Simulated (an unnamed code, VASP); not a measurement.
# ZnGe3O4 at 2 levels of theory: results, times and hardware

The system is a crystal of composition ZnGe3O4. A relaxation of cell and atoms at the r²SCAN+rVV10 level (8 atoms, 4×4×4 k mesh) finished in 36 min in VASP, with 1 MPI rank on an AMD EPYC (Zen 5).

Starting cell: 8 atoms, space group P-43m, edges of 5.448 Å, angles of 90°, 20.22 Å³ per atom. Relaxation of cell and atoms, computed with VASP 6.6.1. Settings: plane waves to 660 eV with PAW (Ge_d, O, Zn); a 4×4×4 k mesh; no spin polarisation. r²SCAN+rVV10 took 36 min with 1 MPI rank on an AMD EPYC (Zen 5). Result: relaxed volume 20.19 Å³/atom, gap 0.67 eV.

The time of r²SCAN+rVV10 includes a first relaxation with PBE, which took 10 min.

Starting cell: 8 atoms, space group P-43m, edges of 4.529 Å, angles of 90°, 11.61 Å³ per atom. Relaxation of cell and atoms, run with the unnamed code. Settings: plane waves to 420 eV with PAW; a 6×6×6 k mesh; no spin polarisation; PBEsol. Result: relaxed volume 15.03 Å³/atom, no gap.

Each step of the r²SCAN+rVV10 run was launched with `mpirun -np 1 vasp_std > vasp.out`.

Each time is the wall time of a single run on a shared host, where other jobs can slow it. Gaps are read on the k mesh, which can miss the band edges. The results hold for the settings shown, and need not be converged.
